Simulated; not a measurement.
# How long does r²SCAN take for BSnNH6OF?

BSnNH6OF has 11 atoms, and is taken here with a charge of +1 and with spin multiplicity 1. A run at the r²SCAN-D4/def2-SVP level (112 basis functions) needed 2.1 s, on 2 threads of an Arm Neoverse V1. Every run below took under ten seconds.

Neighbour distances include: Sn–O 2.46 Å, B–F 1.39 Å, B–N 1.36 Å, Sn–H 1.97 Å. No bond of normal length joins BNH3F and SnH3O, which come within 2.64 Å. Single points, run with an electronic-structure code. Each one ran with 2 threads of an Arm Neoverse V1.

| Method | Basis | Energy (hartree) | Wall time | Notes |
| --- | --- | --- | --- | --- |
| r²SCAN-D4 | def2-SVP (112 functions) | −472.15516 | 2.1 s | no search from other starts; core potential |
| HF | STO-3G (53 functions) | −6216.63493 | 0.44 s |  |

No cost ratio is given, since the runs differ in settings.

The r²SCAN-D4/def2-SVP run was launched with `dft run input.yaml --threads 2 --pin off --max-ram 4350MiB --events-out events.jsonl --progress --plain --runs-dir runs`.

Times are wall-clock times, each measured once on a shared host, where other jobs can slow it. The program was a development build of December 2026, and later builds may differ in speed. Unless noted, its times include a search for a lower state from other starts. The results hold for the settings shown, and need not be converged.
